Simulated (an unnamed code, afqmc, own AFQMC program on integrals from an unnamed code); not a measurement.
# The cost of calculations on AlPH

AlPH has 3 atoms, and is taken here with a charge of +1 and with spin multiplicity 1. A run at the CCSD(T)/def2-QZVPP level (170 basis functions) took 4.8 s in the unnamed code, on one NVIDIA H100 GPU and 1 thread of an AMD EPYC 7R13 (Zen 3).

Neighbour distances: Al–P 2.14 Å, Al–H 1.58 Å. Single points, computed with the unnamed code.

| Method | Basis | Energy (hartree) | Correlation energy (hartree) | Wall time | Hardware | Notes |
| --- | --- | --- | --- | --- | --- | --- |
| PBE | cc-pVDZ (41 functions) | −583.70989 | – | 12 s | 1 thread, Intel Xeon at 2.5 GHz | unrestricted |
| r²SCAN | cc-pVDZ (41 functions) | −583.95279 | – | 20 s | 1 thread, Intel Xeon at 2.5 GHz | unrestricted; also forces |
| HF | cc-pVDZ (41 functions) | −582.92653 | – | 1.9 s | 1 thread, Intel Xeon at 2.5 GHz | unrestricted |
| B3LYP | cc-pVDZ (41 functions) | −584.04898 | – | 10 s | 1 thread, Intel Xeon at 2.5 GHz | unrestricted |
| PBE0 | cc-pVDZ (41 functions) | −583.76485 | – | 11 s | 1 thread, Intel Xeon at 2.5 GHz | unrestricted; also forces |
| ωB97X-V | cc-pVDZ (41 functions) | −583.90857 | – | 21 s | 1 thread, Intel Xeon at 2.5 GHz | unrestricted |
| PBE-QIDH | cc-pVDZ (41 functions) | −583.57288 | – | 6.5 s | 1 thread, Intel Xeon at 2.5 GHz | 10 frozen orbitals; unrestricted |
| MP2 | cc-pVDZ (41 functions) | −583.03868 | −0.11215 | 4.0 s | 1 thread, Intel Xeon at 2.5 GHz | 10 frozen orbitals; unrestricted |
| RPA@PBE | cc-pVDZ (41 functions) | −583.16277 | −0.25298 | 16 s | 1 thread, Intel Xeon at 2.5 GHz | 10 frozen orbitals; unrestricted |
| CCSD(T) | cc-pVDZ (41 functions) | −583.04914 | −0.17115 | 3.0 s | 1 thread, Intel Xeon at 2.5 GHz | 10 frozen orbitals; also forces |
| CCSD(T) | def2-QZVPP (170 functions) | −583.12684 | −0.22132 | 4.8 s | 1 × NVIDIA H100 + 1 thread, AMD EPYC 7R13 (Zen 3) | 10 frozen orbitals |
| full CI | 6-31G (28 functions) | −582.89479 | – | 3.1 s | 1 × NVIDIA H100 + 1 thread, AMD EPYC 7R13 (Zen 3) | 10 frozen orbitals |

No ratio to PBE/cc-pVDZ is drawn for the higher levels, because of different hardware or settings or searches for a lower state. ⟨S²⟩ of the unrestricted determinant reaches 1.02, against 0.00 for a pure spin state.

The geometry is the same as above. Single point, run with afqmc (an in-house AFQMC program). Settings: 6-31G (28 functions); 8 correlated electrons; integrals made beforehand; AFQMC/HF (phaseless, with the HF trial state; statistical error 0.81 millihartree). Result: energy −582.89490 hartree.

The CCSD(T)/def2-QZVPP run was launched with `dft run in.yaml --threads 1 --pin off --events-out ev --progress --plain --max-ram 24576MiB --backend cuda --devices 0, --max-vram 18GiB`.

Times are wall-clock times, each measured once on a host shared with other jobs, which makes it rough. Other jobs may have used the GPU too. The times of the unnamed code are those of a development build of December 2026. Unless noted, its times include a search for a lower state from other starts. Results belong to these settings; their convergence is not shown here.
